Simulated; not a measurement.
# What PBEsol and HSE06 cost for Zn31Se33

The system is a supercell of composition Zn31Se33 with a charge of −2 per cell. A run at the HSE06 level (64 atoms, 1×1×1 shifted k mesh) needed 39 s, on one NVIDIA GB200 GPU and 8 threads of an Arm Neoverse V2. Every run below took under a minute.

Cell: 64 atoms, edges of 11.267 Å, angles of 90°, 22.35 Å³ per atom. Single point with forces, populations and analysis of states, run with an electronic-structure code. Settings: plane waves to 420 eV with PAW; a 1×1×1 shifted k mesh; no spin polarisation; symmetry off. HSE06 took 39 s on one NVIDIA GB200 GPU and 8 threads of an Arm Neoverse V2. Result: gap 2.77 eV, largest force 0.363 eV/Å.

Starting cell: 64 atoms, edges of 11.267 Å, angles of 90°, 22.35 Å³ per atom. Its atoms' positions may differ from those above. Relaxation of the atoms, computed with an electronic-structure code. Further output: populations. Settings: plane waves to 420 eV with PAW; a 1×1×1 shifted k mesh; no spin polarisation; symmetry off. PBEsol took 12 s on one NVIDIA GB200 GPU and 8 threads of an Arm Neoverse V2. Result: gap 1.69 eV.

The HSE06 run was launched with `dft run in.yaml --threads 8 --pin off --max-ram 118750MiB --runs-dir r --events-out ev --progress --plain --backend cuda --devices 0, --max-vram 170GiB`.

Each time is the wall time of a single run on a shared host, where other jobs can slow it. Other jobs may have used the GPU too. The program was a development build of December 2026, and later builds may differ in speed. Gaps lie between the cell's highest filled and lowest empty level on the k mesh. Results belong to these settings; their convergence is not shown here.
